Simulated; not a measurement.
# What r²SCAN and CCSD(T) cost for C3HF2

C3HF2 (SMILES [CH+]=C=C(F)F) has 6 atoms, and is taken here with a charge of +1 and with spin multiplicity 1. A run at the CCSD(T)/def2-TZVP level (161 basis functions) finished in 36 s, on 2 threads of an Arm Neoverse V1.

Neighbour distances: C–F 1.25 Å, C–C 1.21 to 1.37 Å, C–H 1.08 Å. Single points, computed with an electronic-structure code. Hardware for each run: 2 threads of an Arm Neoverse V1.

| Method | Basis | Energy (hartree) | Correlation energy (hartree) | HOMO–LUMO gap (eV) | Wall time | Notes |
| --- | --- | --- | --- | --- | --- | --- |
| PBE0 | def2-TZVPD (200 functions) | −313.97327 | – | 5.64 | 3.6 s | also forces |
| CCSD(T) | def2-TZVP (161 functions) | −313.74858 | −0.96342 | – | 36 s | 5 frozen orbitals |

No ratio is drawn from the two times, since the runs differ in settings.

Another geometry was used too. Neighbour distances: C–F 1.26 Å, C–C 1.22 to 1.38 Å, C–H 1.07 Å. Single point, computed with an electronic-structure code. Settings: def2-SVP (75 functions); no search from other starts. r²SCAN-D4 took 1.1 s on 2 threads of an Arm Neoverse V1. Result: energy −313.77818 hartree.

The CCSD(T)/def2-TZVP run was launched with `dft run input.yaml --threads 2 --pin off --max-ram 4350MiB --events-out events.jsonl --progress --plain --runs-dir runs`.

Each time is the wall time of a single run on a shared host, where other jobs can slow it. The program was a development build of December 2026, and later builds may differ in speed. Unless noted, its times include a search for a lower state from other starts. The results hold for the settings shown, and need not be converged.
